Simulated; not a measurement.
# Mg3CdS4 at 2 levels of theory: results, times and hardware

The system is a crystal of composition Mg3CdS4. A run at the r²SCAN level (8 atoms, 4×4×4 k mesh) needed 23 s, on 1 thread of an Intel Xeon 6975P-C (Granite Rapids), building on an earlier run. Every run below took under a minute.

Cell: 8 atoms, space group P-43m, edges of 5.751 Å, angles of 90°, 23.77 Å³ per atom. Single points, computed with an electronic-structure code. Settings: no spin polarisation. Each run used 1 thread of an Intel Xeon 6975P-C (Granite Rapids).
- PBE (plane waves to 420 eV with PAW; 2×2×2 mesh; also forces and stress): 1.1 s; gap 2.63 eV, pressure 0.1 GPa, largest force 0.016 eV/Å
- r²SCAN (plane waves to 500 eV with PAW; 4×4×4 mesh; started from an earlier run; also bands on a path): 23 s; gap 3.20 eV

No cost ratio is given, since the runs differ in settings.

The r²SCAN run was launched with `dft run input.yaml --threads 1 --pin off --max-ram 2560MiB --backend cpu --events-out ev --progress --plain --runs-dir out`.

Times are wall-clock times, each measured once on a shared host, where other jobs can slow it. The times of the program are those of a development build of December 2026. Gaps are read on the k mesh, which can miss the band edges. The results hold for the settings shown, and need not be converged.
